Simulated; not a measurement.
What r²SCAN and CCSD(T) cost for C3H6F2O2

C3H6F2O2 (SMILES COC(F)OCF) has 13 atoms, and is taken here as neutral and with spin multiplicity 1. A run at the CCSD(T)/def2-SVP level (128 basis functions) took 41 s, on 2 threads of an Intel Xeon Platinum 8259CL (Cascade Lake). Every run below took under a minute.

Neighbour distances: C–F 1.35 to 1.37 Å, C–O 1.36 to 1.41 Å, C–H 1.10 to 1.11 Å. Single points, computed with an electronic-structure code. Hardware for each run: 2 threads of an Intel Xeon Platinum 8259CL (Cascade Lake).

Method   Basis                       Energy (hartree)  Correlation energy (hartree)  Wall time  Notes
MP2      def2-TZVPP (301 functions)  −467.35816        −1.46928                      15 s       7 frozen orbitals
CCSD(T)  def2-SVP (128 functions)    −466.54038        −1.21577                      41 s       7 frozen orbitals

No cost ratio is given, since the runs differ in settings.

Another geometry was used too. Neighbour distances: C–F 1.37 Å, C–O 1.36 to 1.42 Å, C–H 1.09 to 1.11 Å. Single point, computed with an electronic-structure code. Settings: def2-SVP (128 functions); no search from other starts. r²SCAN-D4 took 2.4 s on 2 threads of an Intel Xeon Platinum 8259CL (Cascade Lake). Result: energy −467.46034 hartree.

The CCSD(T)/def2-SVP run was launched with:
    dft run input.yaml --threads 2 --pin off --max-ram 4350MiB --events-out events.jsonl --progress --plain --runs-dir runs

Each time is the wall time of a single run on a shared host, where other jobs can slow it. The times of the program are those of a development build of December 2026. Unless noted, its times include a search for a lower state from other starts. The results hold for the settings shown, and need not be converged.
